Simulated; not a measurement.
# What HF and r²SCAN cost for GaB2H3O

GaB2H3O has 7 atoms, and is taken here as neutral and with spin multiplicity 1. A run at the r²SCAN-D4/def2-SVP level (89 basis functions) took 1.3 s, on 2 threads of an Intel Xeon Platinum 8375C (Ice Lake). Every run below took under ten seconds.

Neighbour distances: Ga–O 2.14 Å, B–O 1.21 Å, B–B 1.60 Å, B–H 1.17 Å. No bond of normal length joins GaB2H2O and H, which come within 1.96 Å. Single points, computed with an electronic-structure code. Each run used 2 threads of an Intel Xeon Platinum 8375C (Ice Lake).

| Method | Basis | Energy (hartree) | HOMO–LUMO gap (eV) | Wall time | Notes |
| --- | --- | --- | --- | --- | --- |
| r²SCAN-D4 | def2-SVP (89 functions) | −2051.11764 | 0.77 | 1.3 s | no search from other starts |
| HF | STO-3G (36 functions) | −2025.11290 | – | 0.60 s |  |

No cost ratio is given, since the runs differ in settings.

The r²SCAN-D4/def2-SVP run was launched with `dft run input.yaml --threads 2 --pin off --max-ram 4350MiB --events-out events.jsonl --progress --plain --runs-dir runs`.

Times are wall-clock times, each measured once on a shared host, where other jobs can slow it. The times of the program are those of a development build of December 2026. Unless noted, its times include a search for a lower state from other starts. Results belong to these settings; their convergence is not shown here.
